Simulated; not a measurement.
# How long does r²SCAN take for SnSi2H2F?

SnSi2H2F (SMILES F[Si+]=[SiH][SnH]) has 6 atoms, and is taken here with a charge of +1 and with spin multiplicity 1. A run at the r²SCAN-D4/def2-SVP level (86 basis functions) needed 6.0 s, on 1 thread of an AMD EPYC (Zen 3). Every run below took under ten seconds.

Neighbour distances include: Sn–Si 2.65 Å, Si–Si 2.36 Å, Si–F 1.62 Å, Sn–H 1.93 Å. Single points, computed with an electronic-structure code. Each run used 1 thread of an AMD EPYC (Zen 3).

| Method | Basis | Energy (hartree) | HOMO–LUMO gap (eV) | Wall time | Notes |
| --- | --- | --- | --- | --- | --- |
| r²SCAN-D4 | def2-SVP (86 functions) | −893.74108 | 1.70 | 6.0 s | no search from other starts; core potential |
| HF | STO-3G (52 functions) | −6633.45773 | – | 2.7 s |  |

No cost ratio is given, since the runs differ in settings.

The r²SCAN-D4/def2-SVP run was launched with `dft run input.yaml --threads 1 --pin off --max-ram 2610MiB --events-out events.jsonl --progress --plain --runs-dir runs`.

Times are wall-clock times, each measured once on a shared host, where other jobs can slow it. The program was a development build of December 2026, and later builds may differ in speed. Unless noted, its times include a search for a lower state from other starts. Results belong to these settings; their convergence is not shown here.
